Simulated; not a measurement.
CH4BNO at 11 levels of theory: results, times and hardware

CH4BNO has 8 atoms, and is taken here as neutral and with spin multiplicity 1. A run at the CCSD(T)/def2-TZVPP level (180 basis functions) needed 13 s, on 2 threads of an AMD EPYC 9R45 (Zen 5).

Neighbour distances include: C–O 1.26 Å, B–O 1.68 Å, C–N 1.31 Å, B–C 1.52 Å. Single points, run with an electronic-structure code. Each run used 2 threads of an AMD EPYC 9R45 (Zen 5).

Method     Basis                       Energy (hartree)  Correlation energy (hartree)  HOMO–LUMO gap (eV)  Dipole (D)  Wall time  Notes
BLYP-D4    def2-TZVPP (180 functions)  −195.36164        –                             5.66                –           0.65 s
revPBE-D4  def2-TZVPP (180 functions)  −195.36718        –                             5.66                –           0.65 s
B97M-V     def2-TZVPP (180 functions)  −195.38475        –                             6.36                –           2.3 s
r²SCAN-D4  def2-TZVPP (180 functions)  −195.30009        –                             6.16                4.68        1.4 s      also forces
HSE06-D4   def2-TZVPP (180 functions)  −195.17269        –                             7.39                –           1.0 s
LC-ωPBE    def2-TZVPP (180 functions)  −195.28027        –                             13.49               –           0.85 s
PBE0-D4    def2-TZVPP (180 functions)  −195.18317        –                             8.19                –           0.85 s
PBE-QIDH   def2-TZVPP (180 functions)  −195.14697        –                             –                   –           1.5 s      4 frozen orbitals
MP2        def2-QZVPP (348 functions)  −195.02125        −0.75453                      –                   –           5.5 s      4 frozen orbitals
RPA@PBE    def2-TZVPP (180 functions)  −195.34051        −1.12917                      –                   –           1.4 s      4 frozen orbitals
CCSD(T)    def2-TZVPP (180 functions)  −195.01343        −0.75560                      –                   –           13 s       4 frozen orbitals

With matching settings and hardware, PBE-QIDH/def2-TZVPP took about 0.65 times as long as B97M-V/def2-TZVPP, RPA@PBE/def2-TZVPP about 0.63 times and CCSD(T)/def2-TZVPP about 5.7 times. A ratio under one can come from fewer iterations or a quieter host. No ratio to B97M-V/def2-TZVPP is drawn for LC-ωPBE/def2-TZVPP, PBE0-D4/def2-TZVPP or MP2/def2-QZVPP, because of different settings or a very short run.

The CCSD(T)/def2-TZVPP run was launched with:
    dft run in.yaml --threads 2 --pin off --events-out ev --progress --plain --max-ram 4352MiB

Times are wall-clock times, each measured once on a host shared with other jobs, which makes it rough. The times of the program are those of a development build of December 2026. Unless noted, its times include a search for a lower state from other starts. Results belong to these settings; their convergence is not shown here.
